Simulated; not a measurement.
How long does r²SCAN take for ZnSe2?

The system is a crystal of composition ZnSe2. A relaxation of cell and atoms at the r²SCAN+rVV10 level (3 atoms, 6×6×6 k mesh) needed 15 s, on 2 threads of an Arm Neoverse V2.

Starting cell: 3 atoms, space group Fm-3m, edges of 4.449 Å, angles of 60°, 20.75 Å³ per atom. Relaxation of cell and atoms, computed with an electronic-structure code. Further output: fields on a grid. Settings: plane waves to 500 eV with PAW; a 6×6×6 k mesh; no spin polarisation. r²SCAN+rVV10 took 15 s on 2 threads of an Arm Neoverse V2. Result: relaxed volume 21.10 Å³/atom, no gap.

Starting cell: 3 atoms, space group Fm-3m, edges of 4.747 Å, angles of 60°, 25.21 Å³ per atom. Relaxation of cell and atoms, computed with an electronic-structure code. Settings: plane waves to 420 eV with PAW; a 5×5×5 k mesh; no spin polarisation. PBE took 5.4 s on 1 thread of an Intel Xeon at 2.7 GHz. Result: relaxed volume 21.70 Å³/atom, no gap.

The r²SCAN+rVV10 run was launched with:
    dft run input.yaml --threads 2 --pin off --max-ram 2211MiB --backend cpu --events-out ev --progress --plain --runs-dir out

Each time is the wall time of a single run on a shared host, where other jobs can slow it. The program was a development build of December 2026, and later builds may differ in speed. The results hold for the settings shown, and need not be converged.
